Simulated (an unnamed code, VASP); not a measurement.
# SbSeBr at 2 levels of theory: results, times and hardware

The system is a crystal of composition SbSeBr. A relaxation of cell and atoms at the r²SCAN+rVV10 level (6 atoms, 6×4×4 k mesh) finished in 2.6 h in VASP, with 1 MPI rank on an AMD EPYC (Zen 5).

Starting cell: 6 atoms, space group Pmmn, edges of 3.766, 5.696 and 8.712 Å, angles of 90°, 31.14 Å³ per atom. Relaxation of cell and atoms, computed with VASP 6.6.1. Settings: plane waves to 550 eV with PAW (Br, Sb, Se); a 6×4×4 k mesh; no spin polarisation. r²SCAN+rVV10 took 2.6 h with 1 MPI rank on an AMD EPYC (Zen 5). Result: relaxed volume 31.43 Å³/atom, gap 0.79 eV.

The time of r²SCAN+rVV10 includes a first relaxation with PBE, which took 32 min.

Starting cell: 6 atoms, space group P1, edges of 3.771, 5.818 and 8.611 Å, angles of 88.1°, 91.4° and 91°, 31.45 Å³ per atom. Relaxation of cell and atoms, computed with the unnamed code. Settings: plane waves to 420 eV with PAW; a 6×4×2 k mesh; no spin polarisation; PBEsol. Result: relaxed volume 31.74 Å³/atom, gap 0.74 eV.

Each step of the r²SCAN+rVV10 run was launched with `mpirun -np 1 vasp_std > vasp.out`.

Each time is the wall time of a single run on a shared host, where other jobs can slow it. Gaps are read on the k mesh, which can miss the band edges. The results hold for the settings shown, and need not be converged.
